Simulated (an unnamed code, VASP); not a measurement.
# The cost of calculations on LaAlS3

The system is a crystal of composition LaAlS3. A relaxation of cell and atoms at the r²SCAN+rVV10 level (10 atoms, 4×4×4 k mesh) finished in 52 s in the unnamed code, on 4 threads of an Arm Neoverse V1.

Starting cell: 10 atoms, space group R-3, edges of 7.025 Å, angles of 55.9°, 22.19 Å³ per atom. Relaxation of cell and atoms, run with the unnamed code. Settings: plane waves to 500 eV with PAW; a 4×4×4 k mesh; no spin polarisation. r²SCAN+rVV10 took 52 s on 4 threads of an Arm Neoverse V1. Result: relaxed volume 22.60 Å³/atom, gap 2.59 eV.

The cell is the same as at the start above. Single point with forces and stress, run with VASP 6.6.1. Settings: plane waves to 500 eV with PAW (Al, La, S); a 4×4×4 k mesh; no spin polarisation; PBEsol. Result: gap 2.20 eV, pressure −0.1 GPa, largest force 0.006 eV/Å.

The r²SCAN+rVV10 run was launched with `dft run input.yaml --threads 4 --pin off --max-ram 4608MiB --backend cpu --events-out ev --progress --plain --runs-dir out`.

Times are wall-clock times, each measured once on a host shared with other jobs, which makes it rough. The times of the unnamed code are those of a development build of December 2026. Gaps are read on the k mesh, which can miss the band edges. Results belong to these settings; their convergence is not shown here.
